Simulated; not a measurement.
Timings for C5H9BSi: r²SCAN, CCSD(T) and more

C5H9BSi (SMILES CC1=C([SiH3])BC=C1) has 16 atoms, and is taken here as neutral and with spin multiplicity 1. A run at the CCSD(T)/def2-SVP level (147 basis functions) needed 68 s, on 2 threads of an Arm Neoverse V1. Every run below took under five minutes.

Neighbour distances include: Si–C 1.86 Å, C–C 1.35 to 1.53 Å, B–C 1.58 to 1.59 Å, Si–H 1.51 Å. Single points, computed with an electronic-structure code. Each run used 2 threads of an Arm Neoverse V1.

Method   Basis                       Energy (hartree)  Correlation energy (hartree)  Wall time  Notes
MP2      def2-TZVPP (354 functions)  −509.25336        −1.01920                      27 s       11 frozen orbitals
CCSD(T)  def2-SVP (147 functions)    −508.84601        −0.94864                      68 s       11 frozen orbitals

No cost ratio is given, since the runs differ in settings.

Another geometry was used too. Neighbour distances include: Si–C 1.87 Å, C–C 1.34 to 1.49 Å, B–C 1.57 to 1.58 Å, Si–H 1.46 to 1.47 Å. Single point, run with an electronic-structure code. Settings: def2-SVP (147 functions); no search from other starts. r²SCAN-D4 took 4.5 s on 2 threads of an Arm Neoverse V1. Result: energy −509.81003 hartree, HOMO–LUMO gap 2.00 eV.

The CCSD(T)/def2-SVP run was launched with:
    dft run input.yaml --threads 2 --pin off --max-ram 5220MiB --events-out events.jsonl --progress --plain --runs-dir runs

Times are wall-clock times, each measured once on a shared host, where other jobs can slow it. The program was a development build of December 2026, and later builds may differ in speed. Unless noted, its times include a search for a lower state from other starts. Results belong to these settings; their convergence is not shown here.
